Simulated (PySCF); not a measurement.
# Timings for C5H7Dy: revPBE and TPSS

C5H7Dy has 13 atoms, and is taken here with a charge of −1 and with spin multiplicity 1. A run at the TPSS level (136 basis functions) took 30 s in PySCF, on 4 threads of an Intel Xeon at 2.5 GHz (Skylake/Cascade Lake), building on an earlier run. Every run below took under a minute.

Neighbour distances: Dy–C 2.90 to 2.91 Å, C–C 1.41 to 1.42 Å, Dy–H 2.27 to 2.28 Å, C–H 1.09 Å. Single points with forces, run with PySCF 2.14.0. Settings: Dy lcecp-0-SVP with ECP56, C def2-SVP, H def2-SVP (136 functions); density fitting; 10 f electrons in the core, outside the multiplicity; started from an earlier run. Each one ran with 4 threads of an Intel Xeon at 2.5 GHz (Skylake/Cascade Lake).

| Method | Energy (hartree) | HOMO–LUMO gap (eV) | Wall time |
| --- | --- | --- | --- |
| revPBE | −225.51781 | 2.83 | 19 s |
| TPSS | −225.58727 | 3.13 | 30 s |

No cost ratio is given, because of a start from an earlier run.

The TPSS run was launched with `OMP_NUM_THREADS=4 python run.py`.

Times are wall-clock times, each measured once on a host shared with other jobs, which makes it rough. The results hold for the settings shown, and need not be converged.
